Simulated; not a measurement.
# Ti36O71Cl: results and run times by method

The system is a supercell of composition Ti36O71Cl with a charge of −1 per cell. A run at the HSE06 level (108 atoms, 1×1×1 k mesh) needed 16 s, on one NVIDIA H100 GPU and 4 threads of an AMD EPYC 7R13 (Zen 3), building on an earlier run.

Cell: 108 atoms, edges of 11.396, 11.396 and 11.091 Å, angles of 110°, 110° and 90°, 11.67 Å³ per atom. Single points with forces, computed with an electronic-structure code. Settings: no spin polarisation. Hardware for each run: one NVIDIA H100 GPU and 4 threads of an AMD EPYC 7R13 (Zen 3).

| Method | Basis | k mesh | Gap (eV) | Largest force (eV/Å) | Wall time | Notes |
| --- | --- | --- | --- | --- | --- | --- |
| PBE | PAW (an earlier set), 420 eV | 2×2×2 shifted | 0.02 | 0.102 | 13 s | started from an earlier run; also populations and analysis of states |
| r²SCAN | PAW (an earlier set), 500 eV | 1×1×1 | 0.31 | 0.139 | 4.5 s |  |
| HSE06 | PAW (an earlier set), 420 eV | 1×1×1 | 0.47 | 0.401 | 16 s | started from an earlier run; also populations and analysis of states |

No ratio to PBE is drawn for r²SCAN or HSE06, since the runs differ in settings. At one k point in this cell, the results of HSE06 may be off.

Each time is the wall time of a single run on a shared host, where other jobs can slow it. Other jobs may have used the GPU too. The times of the program are those of a development build of December 2026. Gaps lie between the cell's highest filled and lowest empty level on the k mesh. The results hold for the settings shown, and need not be converged.
